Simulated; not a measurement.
# How long does MP2 take for BSiH3O2F?

BSiH3O2F has 8 atoms, and is taken here as neutral and with spin multiplicity 2. A run at the MP2/def2-SVP level (89 basis functions) needed 5.7 s, on 1 thread of an Arm Neoverse V1.

Neighbour distances: Si–O 1.68 Å, B–F 1.33 Å, B–O 1.35 to 1.36 Å, Si–H 1.48 to 1.49 Å. Single points, computed with an electronic-structure code. Settings: def2-SVP (89 functions); unrestricted. Hardware for each run: 1 thread of an Arm Neoverse V1.

| Method | Energy (hartree) | Correlation energy (hartree) | Wall time | Notes |
| --- | --- | --- | --- | --- |
| PBE | −565.79658 | – | 6.6 s |  |
| r²SCAN | −566.08918 | – | 12 s |  |
| HF | −564.38111 | – | 6.0 s |  |
| B3LYP | −566.27297 | – | 6.6 s |  |
| ωB97M-V | −566.14355 | – | 28 s |  |
| MP2 | −565.05574 | −0.67463 | 5.7 s | 9 frozen orbitals |

No ratio to PBE is drawn for the higher levels, because of different settings or searches for a lower state.

The MP2 run was launched with `dft run in.yaml --threads 1 --pin off --max-ram 3480MiB --events-out events.jsonl --progress --plain --runs-dir runs`.

Each time is the wall time of a single run on a shared host, where other jobs can slow it. The times of the program are those of a development build of December 2026. Unless noted, its times include a search for a lower state from other starts. Results belong to these settings; their convergence is not shown here.
